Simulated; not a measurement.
In14P14H34: results and run times by method

In14P14H34 has 62 atoms, and is taken here with a charge of −1 and with spin multiplicity 2. A run at the PBE0-D4/def2-TZVP level (1422 basis functions) finished in 48 s, on one NVIDIA H100 GPU and 11 threads of an AMD EPYC 7R13 (Zen 3). Every run below took under a minute.

Neighbour distances: In–P 2.54 to 2.68 Å, In–H 1.74 to 1.75 Å, P–H 1.43 Å. Single points, computed with an electronic-structure code. Settings: def2-TZVP (1422 functions); unrestricted; no search from other starts; density fitting; core potential. Hardware for each run: one NVIDIA H100 GPU and 11 threads of an AMD EPYC 7R13 (Zen 3).

Method   Energy (hartree)  Wall time  Notes
PBE-D4   −7460.01010       22 s       started from an earlier run
PBE0-D4  −7460.44307       48 s

No ratio is drawn from the two times, since the runs differ in settings.

The PBE0-D4 run was launched with:
    dft run in.yaml --threads 11 --pin off --events-out ev --progress --plain --max-ram 166912MiB --backend cuda --devices 0, --max-vram 75GiB

Times are wall-clock times, each measured once on a host shared with other jobs, which makes it rough. The times of the program are those of a development build of December 2026. The results hold for the settings shown, and need not be converged.
